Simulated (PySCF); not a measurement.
C10H19F3 at 2 levels of theory: results, times and hardware

C10H19F3 (SMILES CCC(C)CCCC(C)C(F)(F)F) has 32 atoms, and is taken here as neutral and with spin multiplicity 1. An NMR calculation at the PBE0/6-31G* level (220 basis functions) needed 62 s in PySCF, on 1 thread of an Arm Neoverse V1.

Neighbour distances: C–F 1.34 Å, C–C 1.52 to 1.54 Å, C–H 1.09 to 1.10 Å. NMR calculations, run with PySCF 2.14.0 (with in-house routines). Settings: 6-31G* (220 functions); density fitting. Each run used 1 thread of an Arm Neoverse V1.

Method  Mean C shielding (ppm)  Mean H shielding (ppm)  HOMO–LUMO gap (eV)  Wall time  Notes
PBE     151.7                   30.94                   8.61                85 s
PBE0    157.4                   31.07                   10.97               62 s       also field gradients

No cost ratio is given, since the runs differ in settings.

Each time is the wall time of a single run on a shared host, where other jobs can slow it. The results hold for the settings shown, and need not be converged.
